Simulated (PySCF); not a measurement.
The cost of calculations on C4H10OSSi2

C4H10OSSi2 (SMILES CC(=S)[SiH]1CC[SiH2]O1) has 18 atoms, and is taken here as neutral and with spin multiplicity 1. An NMR calculation at the PBE0/pcSseg-1 level (207 basis functions) needed 37 s in PySCF, on 1 thread of an Arm Neoverse V2.

Neighbour distances include: C–S 1.63 Å, Si–O 1.68 to 1.69 Å, Si–C 1.89 to 1.90 Å, C–C 1.49 to 1.54 Å. NMR calculations, computed with PySCF 2.14.0 (with in-house routines). Settings: pcSseg-1 (207 functions); density fitting. Each run used 1 thread of an Arm Neoverse V2.

Method  Mean C shielding (ppm)  Mean H shielding (ppm)  HOMO–LUMO gap (eV)  Wall time  Notes
PBE0    80.8                    28.18                   4.09                37 s       continuum solvent, methanol
WP04    71.1                    28.92                   3.00                36 s

No ratio is drawn from the two times, since the runs differ in settings.

Times are wall-clock times, each measured once on a shared host, where other jobs can slow it. The results hold for the settings shown, and need not be converged.
